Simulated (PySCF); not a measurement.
# What ωB97X-D and PBE0 cost for C5H11NOSi2

C5H11NOSi2 (SMILES C#C[SiH]1CC[SiH](NC)O1) has 20 atoms, and is taken here as neutral and with spin multiplicity 1. An NMR calculation at the PBE0/pcSseg-1 level (222 basis functions) finished in 44 s in PySCF, on 1 thread of an Arm Neoverse V1. Every run below took under a minute.

Neighbour distances include: Si–O 1.68 Å, Si–N 1.73 Å, Si–C 1.84 to 1.89 Å, C–N 1.44 Å. NMR calculations, run with PySCF 2.14.0 (with in-house routines). Settings: pcSseg-1 (222 functions); density fitting. Each run used 1 thread of an Arm Neoverse V1.
- PBE0 (continuum solvent, tetrahydrofuran): 44 s; mean C shielding 136.4 ppm, mean H shielding 28.99 ppm, HOMO–LUMO gap 6.25 eV
- ωB97X-D: 56 s; mean C shielding 137.0 ppm, mean H shielding 29.29 ppm, HOMO–LUMO gap 10.13 eV

No cost ratio is given, since the runs differ in settings.

Times are wall-clock times, each measured once on a shared host, where other jobs can slow it. Results belong to these settings; their convergence is not shown here.
